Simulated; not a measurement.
# How long does HSE06 take for Al48SiO71?

The system is a supercell of composition Al48SiO71 with a charge of +1 per cell. A run at the HSE06 level (120 atoms, 1×1×1 shifted k mesh) finished in 68 s, on one NVIDIA GB300 GPU and 8 threads of an Arm Neoverse V2. Every run below took under five minutes.

Cell: 120 atoms, edges of 9.548, 9.548 and 13.014 Å, angles of 90°, 90° and 120°, 8.56 Å³ per atom. Single point with forces, populations and analysis of states, run with an electronic-structure code. Settings: plane waves to 420 eV with PAW; a 1×1×1 shifted k mesh; spin-polarised; symmetry off. HSE06 took 68 s on one NVIDIA GB300 GPU and 8 threads of an Arm Neoverse V2. Result: gap 2.13 eV, largest force 0.347 eV/Å, net moment 1.00 μB.

Starting cell: 120 atoms, edges of 9.548, 9.548 and 13.014 Å, angles of 90°, 90° and 120°, 8.56 Å³ per atom. Its atoms' positions may differ from those above. Relaxation of the atoms, computed with an electronic-structure code. Further output: populations. Settings: plane waves to 420 eV with PAW; a 1×1×1 shifted k mesh; spin-polarised; symmetry off. PBEsol took 43 s on one NVIDIA GB300 GPU and 8 threads of an Arm Neoverse V2. Result: gap 0.80 eV, net moment 1.00 μB.

The HSE06 run was launched with `dft run in.yaml --threads 8 --pin off --max-ram 118750MiB --runs-dir r --events-out ev --progress --plain --backend cuda --devices 0,`.

Times are wall-clock times, each measured once on a shared host, where other jobs can slow it. Other jobs may have used the GPU too. The program was a development build of December 2026, and later builds may differ in speed. With spin, its times can include a search for a lower state. Gaps lie between the cell's highest filled and lowest empty level on the k mesh. The 1×1×1 mesh is coarse, and a denser one would cost more. The results hold for the settings shown, and need not be converged.
